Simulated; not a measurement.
# C5H3BF4: results and run times by method

C5H3BF4 (SMILES FB1C=CC=C1C(F)(F)F) has 13 atoms, and is taken here as neutral and with spin multiplicity 1. A run at the CCSD(T)/def2-SVP level (155 basis functions) finished in 2.4 min, on 2 threads of an Arm Neoverse V1. Every run below took under five minutes.

Neighbour distances include: C–F 1.35 Å, B–F 1.32 Å, C–C 1.35 to 1.51 Å, B–C 1.58 to 1.59 Å. Single points, run with an electronic-structure code. Hardware for each run: 2 threads of an Arm Neoverse V1.
- MP2 (def2-TZVPP, 352 functions; 10 frozen orbitals): 28 s; energy −615.66483 hartree, correlation energy −1.84351 hartree
- CCSD(T) (def2-SVP, 155 functions; 10 frozen orbitals): 2.4 min; energy −614.61334 hartree, correlation energy −1.52778 hartree

No ratio is drawn from the two times, since the runs differ in settings.

Another geometry was used too. Neighbour distances include: C–F 1.34 to 1.35 Å, B–F 1.30 Å, C–C 1.34 to 1.49 Å, B–C 1.58 to 1.59 Å. Single point, run with an electronic-structure code. Settings: def2-SVP (155 functions); no search from other starts. r²SCAN-D4 took 4.5 s on 2 threads of an Arm Neoverse V1. Result: energy −615.82794 hartree, HOMO–LUMO gap 2.45 eV.

The CCSD(T)/def2-SVP run was launched with `dft run input.yaml --threads 2 --pin off --max-ram 5220MiB --events-out events.jsonl --progress --plain --runs-dir runs`.

Times are wall-clock times, each measured once on a shared host, where other jobs can slow it. The times of the program are those of a development build of December 2026. Unless noted, its times include a search for a lower state from other starts. Results belong to these settings; their convergence is not shown here.
